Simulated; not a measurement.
# Zr4 at 7 levels of theory: results, times and hardware

Zr4 has 4 atoms, and is taken here as neutral and with spin multiplicity 1. A run at the RPA@PBE/def2-TZVP level (160 basis functions) finished in 15 s, on 4 threads of an Arm Neoverse V2, building on an earlier run. Every run below took under five minutes.

Neighbour distances: Zr–Zr 2.64 to 3.06 Å. Single points, run with an electronic-structure code. Settings: def2-TZVP (160 functions); no search from other starts; core potential; started from an earlier run. Each one ran with 4 threads of an Arm Neoverse V2.

| Method | Energy (hartree) | Correlation energy (hartree) | HOMO–LUMO gap (eV) | Wall time | Notes |
| --- | --- | --- | --- | --- | --- |
| PBE-D4 | −188.06266 | – | 0.20 | 2.7 s |  |
| r²SCAN-D4 | −188.03361 | – | 0.38 | 5.5 s |  |
| B3LYP-D4 | −188.00369 | – | 1.32 | 4.5 s |  |
| HSE06-D4 | −187.89561 | – | 0.92 | 4.8 s |  |
| ωB97M-V | −187.51741 | – | 4.61 | 67 s |  |
| PBE-QIDH | −187.63826 | – | – | 10 s | no frozen orbitals |
| RPA@PBE | −187.52490 | −1.96024 | – | 15 s | no frozen orbitals |

No ratio to PBE-D4 is drawn for the higher levels, because of a start from an earlier run.

The RPA@PBE run was launched with `dft run in.yaml --threads 4 --pin off --events-out ev --progress --plain --max-ram 3916MiB`.

Each time is the wall time of a single run on a host shared with other jobs, which makes it rough. The times of the program are those of a development build of December 2026. Results belong to these settings; their convergence is not shown here.
